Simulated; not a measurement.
# Timings for CH5NOSn: PBE, CCSD(T) and more

CH5NOSn (SMILES N[C](=O)[SnH3]) has 9 atoms, and is taken here as neutral and with spin multiplicity 1. A run at the CCSD(T)/def2-TZVPP level (213 basis functions) took 2.2 min, on 4 threads of an Arm Neoverse V1. Every run below took under five minutes.

Neighbour distances include: Sn–C 2.20 Å, C–O 1.21 Å, C–N 1.35 Å, Sn–H 1.70 to 1.72 Å. Single points, computed with an electronic-structure code. Settings: core potential. Each one ran with 4 threads of an Arm Neoverse V1.

| Method | Basis | Energy (hartree) | Correlation energy (hartree) | HOMO–LUMO gap (eV) | Dipole (D) | Wall time | Notes |
| --- | --- | --- | --- | --- | --- | --- | --- |
| PBE-D4 | def2-TZVPP (213 functions) | −385.25163 | – | 4.46 | 3.22 | 2.2 s | also forces |
| r²SCAN-D4 | def2-TZVPP (213 functions) | −385.43550 | – | 4.90 | 3.32 | 4.1 s | also forces |
| B3LYP-D4 | def2-TZVPP (213 functions) | −385.53237 | – | 6.33 | 3.37 | 3.9 s | also forces |
| PBE0-D4 | def2-TZVPP (213 functions) | −385.26159 | – | 6.78 | – | 2.6 s |  |
| ωB97X-V | def2-TZVPP (213 functions) | −385.36929 | – | 11.00 | – | 6.5 s |  |
| B2PLYP | def2-TZVPP (213 functions) | −385.10469 | – | – | – | 4.6 s | 7 frozen orbitals |
| MP2 | def2-QZVPP (403 functions) | −384.69213 | −1.19132 | – | – | 21 s | 7 frozen orbitals |
| CCSD(T) | def2-TZVPP (213 functions) | −384.47882 | −0.98761 | – | – | 2.2 min | 7 frozen orbitals |

On like hardware and at like settings, r²SCAN-D4/def2-TZVPP took about 1.9 times as long as PBE-D4/def2-TZVPP, and B3LYP-D4/def2-TZVPP about 1.8 times. No ratio to PBE-D4/def2-TZVPP is drawn for the other higher levels, since the runs differ in settings.

The CCSD(T)/def2-TZVPP run was launched with `dft run in.yaml --threads 4 --pin off --events-out ev --progress --plain --max-ram 10444MiB`.

Each time is the wall time of a single run on a host shared with other jobs, which makes it rough. The times of the program are those of a development build of December 2026. Unless noted, its times include a search for a lower state from other starts. Results belong to these settings; their convergence is not shown here.
